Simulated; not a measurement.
# CuN2H6Cl2 at 3 levels of theory: results, times and hardware

CuN2H6Cl2 has 11 atoms, and is taken here with a charge of −1 and with spin multiplicity 1. A run at the B2PLYP/def2-TZVPD level (268 basis functions) needed 12 s, on 4 threads of an Arm Neoverse V2, building on an earlier run. Every run below took under a minute.

Neighbour distances: Cu–Cl 2.23 Å, Cu–N 2.08 Å, N–H 1.02 to 1.03 Å. Single points, computed with an electronic-structure code. Settings: def2-TZVPD (268 functions); no search from other starts. Each one ran with 4 threads of an Arm Neoverse V2.
- PBE-D4 (started from an earlier run): 3.8 s; energy −2673.55153 hartree, HOMO–LUMO gap 0.60 eV
- PBE0-D4: 6.5 s; energy −2673.62422 hartree, HOMO–LUMO gap 2.47 eV
- B2PLYP (21 frozen orbitals; started from an earlier run): 12 s; energy −2673.63862 hartree

No ratio to PBE-D4 is drawn for PBE0-D4 or B2PLYP, because of different settings or a start from an earlier run. The highest filled level lies above zero in at least one run, where the extra charge is then held only by the finite basis.

The B2PLYP run was launched with `dft run in.yaml --threads 4 --pin off --events-out ev --progress --plain --max-ram 4787MiB`.

Times are wall-clock times, each measured once on a shared host, where other jobs can slow it. The program was a development build of December 2026, and later builds may differ in speed. The results hold for the settings shown, and need not be converged.
